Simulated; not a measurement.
# B3P2: results and run times by method

The system is a crystal of composition B3P2. A run at the r²SCAN level (10 atoms, 14×14×14 k mesh) took 44 s, on 1 thread of an Intel Xeon 6975P-C (Granite Rapids). Every run below took under five minutes.

Cell: 10 atoms, space group I4_1/amd, edges of 11.158 Å, angles of 163.7°, 163.7° and 23.1°, 10.89 Å³ per atom. Single points with forces and stress, run with an electronic-structure code. Settings: a 14×14×14 k mesh; no spin polarisation. Hardware for each run: 1 thread of an Intel Xeon 6975P-C (Granite Rapids).
- PBE (plane waves to 420 eV with PAW; also bands on a path, DOS, Bader charges, populations and fields on a grid): 3.0 min; no gap, pressure 0.0 GPa, largest force 0.006 eV/Å
- r²SCAN (plane waves to 500 eV with PAW): 44 s; no gap, pressure −1.0 GPa, largest force 0.094 eV/Å

No ratio is drawn from the two times, since the runs differ in settings.

The r²SCAN run was launched with `dft run input.yaml --threads 1 --pin off --max-ram 2560MiB --backend cpu --events-out ev --progress --plain --runs-dir out`.

Times are wall-clock times, each measured once on a host shared with other jobs, which makes it rough. The program was a development build of December 2026, and later builds may differ in speed. The results hold for the settings shown, and need not be converged.
